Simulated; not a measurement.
Timings for C6H6OSi: HF and r²SCAN

C6H6OSi (SMILES C#CC1=C(O)[SiH2]C=C1) has 14 atoms, and is taken here as neutral and with spin multiplicity 1. A run at the r²SCAN-D4/def2-SVP level (146 basis functions) needed 4.8 s, on 2 threads of an Arm Neoverse V1. Every run below took under ten seconds.

Neighbour distances include: Si–C 1.87 to 1.90 Å, C–O 1.36 Å, C–C 1.20 to 1.46 Å, Si–H 1.46 Å. Single points, computed with an electronic-structure code. Each run used 2 threads of an Arm Neoverse V1.

Method     Basis                     Energy (hartree)  HOMO–LUMO gap (eV)  Wall time  Notes
r²SCAN-D4  def2-SVP (146 functions)  −596.33012        2.80                4.8 s      no search from other starts
HF         STO-3G (50 functions)     −587.22630        –                   0.37 s

No ratio is drawn from the two times, since the runs differ in settings.

The r²SCAN-D4/def2-SVP run was launched with:
    dft run input.yaml --threads 2 --pin off --max-ram 5220MiB --events-out events.jsonl --progress --plain --runs-dir runs

Times are wall-clock times, each measured once on a host shared with other jobs, which makes it rough. The program was a development build of December 2026, and later builds may differ in speed. Unless noted, its times include a search for a lower state from other starts. Results belong to these settings; their convergence is not shown here.
